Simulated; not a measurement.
The cost of calculations on C2H6ClGa

C2H6ClGa has 10 atoms, and is taken here as neutral and with spin multiplicity 1. A run at the CCSD(T)/def2-TZVPP level (236 basis functions) took 2.0 min, on 4 threads of an Arm Neoverse V2.

Neighbour distances include: Ga–Cl 2.74 Å, Ga–C 1.96 to 1.99 Å, C–Cl 1.82 Å, Ga–H 1.57 Å. Single points, run with an electronic-structure code. Each run used 4 threads of an Arm Neoverse V2.

Method     Basis                        Energy (hartree)  Correlation energy (hartree)  HOMO–LUMO gap (eV)  Dipole (D)  Wall time  Notes
LDA        def2-TZVPP (236 functions)   −2459.62689       –                             4.40                –           1.1 s
revPBE-D4  def2-TZVPP (236 functions)   −2464.68462       –                             4.59                –           1.8 s
B97M-V     def2-TZVPP (236 functions)   −2464.42658       –                             4.97                –           8.5 s
r²SCAN-D4  def2-TZVPP (236 functions)   −2464.82253       –                             5.07                1.75        4.4 s      also forces
HF         aug-pcseg-2 (339 functions)  −2462.01440       –                             –                   2.09        7.0 s      also forces
HSE06-D4   def2-TZVPP (236 functions)   −2464.39990       –                             5.81                –           3.0 s
PBE0-D4    def2-TZVPP (236 functions)   −2464.41385       –                             6.58                –           2.8 s
ωB97X-V    def2-TZVPP (236 functions)   −2464.64538       –                             10.85               –           7.0 s
PBE-QIDH   def2-TZVPP (236 functions)   −2463.97753       –                             –                   –           4.6 s      16 frozen orbitals
MP2        def2-QZVPP (453 functions)   −2463.13321       −1.06871                      –                   –           19 s       16 frozen orbitals
RPA@PBE    def2-TZVPP (236 functions)   −2463.23028       −1.28328                      –                   –           4.0 s      16 frozen orbitals
CCSD(T)    def2-TZVPP (236 functions)   −2462.86015       −0.85248                      –                   –           2.0 min    16 frozen orbitals

At the same numerical settings on the same kind of machine, PBE-QIDH/def2-TZVPP took about 4.2 times as long as LDA/def2-TZVPP, RPA@PBE/def2-TZVPP about 3.6 times and CCSD(T)/def2-TZVPP about 110 times. No ratio to LDA/def2-TZVPP is drawn for r²SCAN-D4/def2-TZVPP or MP2/def2-QZVPP, since the runs differ in settings.

The CCSD(T)/def2-TZVPP run was launched with:
    dft run in.yaml --threads 4 --pin off --events-out ev --progress --plain --max-ram 10444MiB

Times are wall-clock times, each measured once on a host shared with other jobs, which makes it rough. The program was a development build of December 2026, and later builds may differ in speed. Unless noted, its times include a search for a lower state from other starts. Results belong to these settings; their convergence is not shown here.
